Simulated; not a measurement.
# How long does CCSD(T) take for B4P4?

B4P4 has 8 atoms, and is taken here with a charge of +1 and with spin multiplicity 4, which need not be its ground state. A run at the CCSD(T)/def2-SVP level (128 basis functions) finished in 34 s, on 4 threads of an Arm Neoverse V1, building on an earlier run.

Neighbour distances: B–P 1.79 to 1.86 Å, B–B 1.90 Å. Single points, computed with an electronic-structure code. Settings: unrestricted; no search from other starts. Each one ran with 4 threads of an Arm Neoverse V1.

| Method | Basis | Energy (hartree) | Correlation energy (hartree) | Wall time | Notes |
| --- | --- | --- | --- | --- | --- |
| BLYP-D4 | def2-TZVP (272 functions) | −1464.51788 | – | 8.5 s | started from an earlier run |
| PBE-D4 | def2-TZVP (272 functions) | −1463.77197 | – | 7.5 s | started from an earlier run |
| r²SCAN-D4 | def2-TZVP (272 functions) | −1464.36885 | – | 21 s | started from an earlier run |
| HF | STO-3G (56 functions) | −1444.89069 | – | 0.45 s |  |
| PBE0-D4 | def2-TZVP (272 functions) | −1463.88194 | – | 19 s | started from an earlier run |
| ωB97X-V | def2-TZVP (272 functions) | −1464.24769 | – | 37 s | started from an earlier run |
| MP2 | def2-TZVP (272 functions) | −1462.27665 | −0.88496 | 13 s | 24 frozen orbitals; started from an earlier run |
| CCSD(T) | def2-SVP (128 functions) | −1461.64914 | −0.83755 | 34 s | 24 frozen orbitals; started from an earlier run |

No ratio to PBE-D4/def2-TZVP is drawn for the higher levels, because of different settings or a start from an earlier run.

The CCSD(T)/def2-SVP run was launched with `dft run in.yaml --threads 4 --pin off --events-out ev --progress --plain --max-ram 4787MiB`.

Each time is the wall time of a single run on a shared host, where other jobs can slow it. The program was a development build of December 2026, and later builds may differ in speed. The results hold for the settings shown, and need not be converged.
